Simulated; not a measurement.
The cost of calculations on AuH

AuH has 2 atoms, and is taken here with a charge of +1 and with spin multiplicity 2. A run at the CCSDT(Q)/def2-TZVPP level (70 basis functions) finished in 15 s, on one NVIDIA H100 GPU and 2 threads of an AMD EPYC 7R13 (Zen 3). Every run below took under a minute.

Neighbour distances: Au–H 1.71 Å. Single points, run with an electronic-structure code. Settings: def2-TZVPP (70 functions); unrestricted; core potential.

Method    Energy (hartree)  Correlation energy (hartree)  Wall time  Hardware                                            Notes
BLYP      −135.92770        –                             4.3 s      1 thread, AMD EPYC 7R13 (Zen 3)
PBE       −135.97873        –                             1.8 s      1 thread, AMD EPYC 7R13 (Zen 3)
r²SCAN    −135.99481        –                             3.1 s      1 thread, AMD EPYC 7R13 (Zen 3)                     also forces
HF        −135.02886        –                             0.49 s     1 thread, AMD EPYC 7R13 (Zen 3)
B3LYP     −135.99188        –                             1.1 s      1 thread, AMD EPYC 7R13 (Zen 3)
PBE0      −135.93494        –                             1.1 s      1 thread, AMD EPYC 7R13 (Zen 3)                     also forces
ωB97M-V   −135.85083        –                             4.2 s      1 thread, AMD EPYC 7R13 (Zen 3)                     also forces
B2PLYP    −135.73264        –                             1.6 s      1 thread, AMD EPYC 7R13 (Zen 3)                     4 frozen orbitals
RPA@PBE   −135.50052        −0.49616                      3.2 s      1 thread, AMD EPYC 7R13 (Zen 3)                     4 frozen orbitals
CCSDT(Q)  −135.37775        −0.34889                      15 s       1 × NVIDIA H100 + 2 threads, AMD EPYC 7R13 (Zen 3)  4 frozen orbitals

No ratio to PBE is drawn for the higher levels, because of different hardware or settings or searches for a lower state.

Another geometry was used too. Neighbour distances: Au–H 1.54 Å. Single points, computed with an electronic-structure code. Settings: unrestricted; core potential.

Method   Basis                       Energy (hartree)  Correlation energy (hartree)  Wall time  Hardware                                            Notes
PBE-D4   def2-TZVPP (70 functions)   −135.98539        –                             2.0 s      2 threads, AMD EPYC 7R13 (Zen 3)
CCSD(T)  def2-TZVPP (70 functions)   −135.60067        −0.56879                      4.1 s      2 threads, AMD EPYC 7R13 (Zen 3)                    no frozen orbitals
CCSD(T)  def2-QZVPP (118 functions)  −135.67938        −0.64611                      13 s       1 × NVIDIA H100 + 2 threads, AMD EPYC 7R13 (Zen 3)  no frozen orbitals

No ratio to PBE-D4/def2-TZVPP is drawn for CCSD(T)/def2-TZVPP or CCSD(T)/def2-QZVPP, since the runs differ in hardware or settings. A busy host probably lengthened the run of CCSD(T)/def2-QZVPP.

The CCSDT(Q)/def2-TZVPP run was launched with:
    dft run in.yaml --threads 2 --pin off --events-out ev --progress --plain --max-ram 16896MiB --backend cuda --devices 0, --max-vram 18GiB

Times are wall-clock times, each measured once on a shared host, where other jobs can slow it. Other jobs may have used the GPU too. The times of the program are those of a development build of December 2026. Unless noted, its times include a search for a lower state from other starts. Results belong to these settings; their convergence is not shown here.
